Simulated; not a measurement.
# C2H6Ge at 8 levels of theory: results, times and hardware

C2H6Ge has 9 atoms, and is taken here with a charge of +1 and with spin multiplicity 2. A run at the CCSD(T)/def2-TZVPP level (194 basis functions) needed 59 s, on 4 threads of an AMD EPYC 9R45 (Zen 5). Every run below took under five minutes.

Neighbour distances: Ge–C 1.99 Å, C–C 1.52 Å, Ge–H 1.60 Å, C–H 1.09 to 1.10 Å. Single points, computed with an electronic-structure code. Settings: unrestricted. Each run used 4 threads of an AMD EPYC 9R45 (Zen 5).

| Method | Basis | Energy (hartree) | Correlation energy (hartree) | Wall time | Notes |
| --- | --- | --- | --- | --- | --- |
| PBE-D4 | def2-TZVPP (194 functions) | −2156.07275 | – | 0.95 s |  |
| r²SCAN-D4 | def2-TZVPP (194 functions) | −2156.43421 | – | 1.9 s |  |
| B3LYP-D4 | def2-TZVPP (194 functions) | −2156.55928 | – | 1.3 s |  |
| PBE0-D4 | def2-TZVPP (194 functions) | −2156.13750 | – | 1.4 s |  |
| ωB97M-V | def2-TZVPP (194 functions) | −2156.32550 | – | 3.8 s |  |
| B2PLYP | def2-TZVPP (194 functions) | −2156.04690 | – | 3.9 s | 11 frozen orbitals |
| MP2 | def2-QZVPP (383 functions) | −2155.18508 | −0.83923 | 16 s | 11 frozen orbitals |
| CCSD(T) | def2-TZVPP (194 functions) | −2154.91313 | −0.61328 | 59 s | 11 frozen orbitals |

No ratio to PBE-D4/def2-TZVPP is drawn for the higher levels, because of different settings or searches for a lower state.

The CCSD(T)/def2-TZVPP run was launched with `dft run in.yaml --threads 4 --pin off --events-out ev --progress --plain --max-ram 10444MiB`.

Times are wall-clock times, each measured once on a shared host, where other jobs can slow it. The program was a development build of December 2026, and later builds may differ in speed. Unless noted, its times include a search for a lower state from other starts. The results hold for the settings shown, and need not be converged.
